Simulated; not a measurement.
Si2NHOF2 at 2 levels of theory: results, times and hardware

Si2NHOF2 (SMILES [NH+]#[Si]O[Si](F)F) has 7 atoms, and is taken here with a charge of +1 and with spin multiplicity 2. A run at the r²SCAN-D4/def2-SVP level (97 basis functions) needed 3.3 s, on 2 threads of an Intel Xeon Platinum 8259CL (Cascade Lake). Every run below took under ten seconds.

Neighbour distances: Si–F 1.55 Å, Si–O 1.53 to 1.80 Å, Si–N 1.61 Å, N–H 1.01 Å. Single points, computed with an electronic-structure code. Settings: unrestricted. Hardware for each run: 2 threads of an Intel Xeon Platinum 8259CL (Cascade Lake).

Method     Basis                    Energy (hartree)  Wall time  Notes
r²SCAN-D4  def2-SVP (97 functions)  −908.40886        3.3 s      no search from other starts
HF         STO-3G (39 functions)    −895.27814        1.3 s

No cost ratio is given, since the runs differ in settings.

The r²SCAN-D4/def2-SVP run was launched with:
    dft run input.yaml --threads 2 --pin off --max-ram 4350MiB --events-out events.jsonl --progress --plain --runs-dir runs

Times are wall-clock times, each measured once on a shared host, where other jobs can slow it. The times of the program are those of a development build of December 2026. Unless noted, its times include a search for a lower state from other starts. Results belong to these settings; their convergence is not shown here.
